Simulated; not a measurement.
# Si3NH8Cl at 3 levels of theory: results, times and hardware

Si3NH8Cl (SMILES N[SiH2][SiH]([SiH3])Cl) has 13 atoms, and is taken here as neutral and with spin multiplicity 1. A run at the CCSD(T)/def2-SVP level (126 basis functions) needed 7.8 s, on 2 threads of an Intel Xeon 6975P-C (Granite Rapids). Every run below took under ten seconds.

Neighbour distances include: Si–Cl 2.10 Å, Si–Si 2.35 Å, Si–N 1.73 Å, Si–H 1.49 to 1.51 Å. Single points, run with an electronic-structure code. Each run used 2 threads of an Intel Xeon 6975P-C (Granite Rapids).

| Method | Basis | Energy (hartree) | Correlation energy (hartree) | Wall time | Notes |
| --- | --- | --- | --- | --- | --- |
| MP2 | def2-TZVPP (311 functions) | −1386.32644 | −0.77737 | 7.8 s | 21 frozen orbitals |
| CCSD(T) | def2-SVP (126 functions) | −1385.70529 | −0.69653 | 7.8 s | 21 frozen orbitals |

No ratio is drawn from the two times, since the runs differ in settings.

Another geometry was used too. Neighbour distances include: Si–Cl 2.06 Å, Si–Si 2.32 to 2.33 Å, Si–N 1.72 Å, Si–H 1.46 to 1.48 Å. Single point, run with an electronic-structure code. Settings: def2-SVP (126 functions); no search from other starts. r²SCAN-D4 took 2.0 s on 2 threads of an Intel Xeon 6975P-C (Granite Rapids). Result: energy −1387.69691 hartree, HOMO–LUMO gap 4.87 eV.

The CCSD(T)/def2-SVP run was launched with `dft run input.yaml --threads 2 --pin off --max-ram 5220MiB --events-out events.jsonl --progress --plain --runs-dir runs`.

Each time is the wall time of a single run on a shared host, where other jobs can slow it. The program was a development build of December 2026, and later builds may differ in speed. Unless noted, its times include a search for a lower state from other starts. The results hold for the settings shown, and need not be converged.
